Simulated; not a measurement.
# Timings for VF3: PBE and r²SCAN

The system is a crystal of composition VF3. A relaxation of cell and atoms at the r²SCAN level (4 atoms, 6×6×6 k mesh) needed 34 s, on 1 thread of a virtual AMD Turin (Zen 5). Every run below took under a minute.

Starting cell: 4 atoms, space group Pm-3m, edges of 3.661 Å, angles of 90°, 12.27 Å³ per atom. Relaxations of cell and atoms, run with an electronic-structure code. Further output: populations. Settings: a 6×6×6 k mesh; spin-polarised.

| Method | Basis | Relaxed volume (Å³/atom) | Gap (eV) | Net moment (μB) | Wall time | Hardware |
| --- | --- | --- | --- | --- | --- | --- |
| PBE | PAW, 420 eV | 9.16 | none | 2.00 | 24 s | 1 thread, Arm Neoverse V1 |
| r²SCAN | PAW, 500 eV | 8.83 | 0.31 | 2.00 | 34 s | 1 thread, virtual AMD Turin (Zen 5) |

No ratio is drawn from the two times, since the runs differ in hardware and settings.

The r²SCAN run was launched with `dft run input.yaml --threads 1 --pin off --max-ram 3072MiB --backend cpu --events-out ev --progress --plain --runs-dir out`.

Each time is the wall time of a single run on a shared host, where other jobs can slow it. The program was a development build of December 2026, and later builds may differ in speed. Gaps are read on the k mesh, which can miss the band edges. Some runs may not have reached the lowest state. Results belong to these settings; their convergence is not shown here.
